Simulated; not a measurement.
# What PBE and PBE0 cost for C8H18N2O4Zr

C8H18N2O4Zr has 33 atoms, and is taken here with a charge of −1 and with spin multiplicity 2. A run at the PBE0-D4/def2-TZVP level (582 basis functions) finished in 13 s, on one NVIDIA H100 GPU and 2 threads of an AMD EPYC 7R13 (Zen 3).

Neighbour distances include: Zr–O 2.22 to 2.33 Å, Zr–N 2.03 to 2.05 Å, Zr–C 2.63 to 3.03 Å, C–O 1.27 to 1.30 Å. Single points, computed with an electronic-structure code. Settings: def2-TZVP (582 functions); unrestricted; no search from other starts; density fitting; core potential. Hardware for each run: one NVIDIA H100 GPU and 2 threads of an AMD EPYC 7R13 (Zen 3).

| Method | Energy (hartree) | Wall time | Notes |
| --- | --- | --- | --- |
| LDA | −767.61752 | 5.5 s | started from an earlier run |
| PBE-D4 | −772.85058 | 5.5 s | started from an earlier run |
| PBE0-D4 | −772.84397 | 13 s |  |

No ratio to PBE-D4 is drawn for PBE0-D4, since the runs differ in settings. The highest filled level lies above zero in at least one run, where the extra charge is then held only by the finite basis.

The PBE0-D4 run was launched with `dft run in.yaml --threads 2 --pin off --events-out ev --progress --plain --max-ram 22528MiB --backend cuda --devices 0, --max-vram 18GiB`.

Times are wall-clock times, each measured once on a shared host, where other jobs can slow it. Other jobs may have used the GPU too. The times of the program are those of a development build of December 2026. The results hold for the settings shown, and need not be converged.
